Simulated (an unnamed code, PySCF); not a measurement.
# What r²SCAN cost for C5H9BOSi

C5H9BOSi (SMILES BC1=C[SiH2]C(OC)=C1) has 17 atoms, and is taken here as neutral and with spin multiplicity 1.

Neighbour distances include: Si–C 1.88 to 1.90 Å, C–O 1.36 to 1.41 Å, C–C 1.34 to 1.47 Å, B–C 1.54 Å. Single points, computed with the unnamed code. Hardware for each run: 2 threads of an Intel Xeon at 2.5 GHz (Skylake/Cascade Lake).
- r²SCAN-D4 (def2-SVP, 161 functions; no search from other starts): 9.0 s; energy −584.92469 hartree, HOMO–LUMO gap 2.22 eV
- HF (STO-3G, 53 functions): 1.3 s; energy −576.03257 hartree

No cost ratio is given, since the runs differ in settings.

Neighbour distances include: Si–C 1.88 to 1.90 Å, C–O 1.36 to 1.41 Å, C–C 1.34 to 1.47 Å, B–C 1.54 Å. NMR calculation with field gradients, a triplet excitation and fields on a grid, computed with PySCF 2.14.0 (with in-house routines). Settings: pcSseg-1 (188 functions); density fitting; PBE0. Result: mean C shielding 46.9 ppm, mean H shielding 26.41 ppm, HOMO–LUMO gap 3.76 eV.

The r²SCAN-D4/def2-SVP run was launched with `dft run input.yaml --threads 2 --pin off --max-ram 5220MiB --events-out events.jsonl --progress --plain --runs-dir runs`.

Each time is the wall time of a single run on a host shared with other jobs, which makes it rough. The times of the unnamed code are those of a development build of December 2026. Unless noted, its times include a search for a lower state from other starts. The results hold for the settings shown, and need not be converged.
